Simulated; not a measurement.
How long does HSE06 take for Si20F4?

The system is a slab of composition Si20F4. A run at the HSE06 level (24 atoms, 4×6×1 k mesh) took 11 min, on 4 threads of an Arm Neoverse V2.

Cell: 24 atoms, edges of 7.735, 3.868 and 29.301 Å, angles of 90°. Single points, run with an electronic-structure code. Settings: plane waves to 420 eV with PAW (an earlier set); no spin polarisation. Each one ran with 4 threads of an Arm Neoverse V2.

Method  k mesh  Gap (eV)  Wall time  Notes
PBE     6×12×1  0.88      72 s       also forces
HSE06   4×6×1   1.49      11 min     also fields on a grid

No ratio is drawn from the two times, since the runs differ in settings.

Another structure of this composition, at the start: 24 atoms, edges of 7.687, 3.843 and 29.224 Å, angles of 90°. Relaxation of the atoms, computed with an electronic-structure code. Settings: plane waves to 500 eV with PAW (an earlier set); a 3×5×1 k mesh; no spin polarisation. r²SCAN+rVV10 took 2.6 min on 4 threads of an Intel Xeon 6975P-C (Granite Rapids). Result: gap 1.04 eV.

The HSE06 run was launched with:
    dft run input.yaml --threads 4 --pin off --max-ram 12288MiB --backend cpu --events-out ev --progress --plain --runs-dir out

Each time is the wall time of a single run on a host shared with other jobs, which makes it rough. The times of the program are those of a development build of December 2026. Gaps lie between the cell's highest filled and lowest empty level on the k mesh. Results belong to these settings; their convergence is not shown here.
